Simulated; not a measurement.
# Timings for K31Br32: PBEsol and HSE06

The system is a supercell of composition K31Br32 with a charge of −1 per cell. A run at the HSE06 level (63 atoms, 1×1×1 shifted k mesh) took 25 s, on one NVIDIA GB200 GPU and 8 threads of an Arm Neoverse V2. Every run below took under a minute.

Cell: 63 atoms, edges of 13.100 Å, angles of 90°, 35.68 Å³ per atom. Single point with forces, populations and analysis of states, run with an electronic-structure code. Settings: plane waves to 420 eV with PAW; a 1×1×1 shifted k mesh; no spin polarisation; symmetry off. HSE06 took 25 s on one NVIDIA GB200 GPU and 8 threads of an Arm Neoverse V2. Result: gap 5.90 eV, largest force 0.047 eV/Å.

Starting cell: 63 atoms, edges of 13.100 Å, angles of 90°, 35.68 Å³ per atom. Its atoms' positions may differ from those above. Relaxation of the atoms, run with an electronic-structure code. Further output: populations. Settings: plane waves to 420 eV with PAW; a 1×1×1 shifted k mesh; no spin polarisation; symmetry off. PBEsol took 3.1 s on one NVIDIA GB200 GPU and 8 threads of an Arm Neoverse V2. Result: gap 4.57 eV.

The HSE06 run was launched with `dft run in.yaml --threads 8 --pin off --max-ram 118750MiB --runs-dir r --events-out ev --progress --plain --backend cuda --devices 0, --max-vram 170GiB`.

Each time is the wall time of a single run on a host shared with other jobs, which makes it rough. Other jobs may have used the GPU too. The times of the program are those of a development build of December 2026. Gaps lie between the cell's highest filled and lowest empty level on the k mesh. The results hold for the settings shown, and need not be converged.
